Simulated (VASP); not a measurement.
The cost of calculations on AlP

The system is a periodic cell of composition AlP. A run at the HSE06 level (4 atoms, 5×4×5 k mesh) finished in 20 min in VASP, with 4 MPI ranks on an Intel Xeon 6975P-C (Granite Rapids).

Cell: 4 atoms, edges of 3.855, 5.452 and 3.918 Å, angles of 90°, 20.59 Å³ per atom. Single points with forces, stress and bands on a path, run with VASP 6.6.1. Settings: plane waves to 520 eV with PAW (Al, P); no spin polarisation. Each one ran with 4 MPI ranks on an Intel Xeon 6975P-C (Granite Rapids).

Method  k mesh  Gap (eV)  Pressure (GPa)  Largest force (eV/Å)  Wall time
PBE     6×5×6   1.50      1.1             0.000                 24 s
HSE06   5×4×5   2.21      −0.5            0.007                 20 min
PBE0    5×4×5   2.89      −0.6            0.007                 18 min

No ratio to PBE is drawn for HSE06 or PBE0, since the runs differ in settings. The times of HSE06 and PBE0 include a first step with PBE, which took 3.8 s and 4.2 s. A busy host probably lengthened the run of PBE0.

Each step of the HSE06 run was launched with:
    mpirun -np 4 vasp_std > vasp.out

Times are wall-clock times, each measured once on a host shared with other jobs, which makes it rough. Gaps are read on the k mesh, which can miss the band edges. Results belong to these settings; their convergence is not shown here.
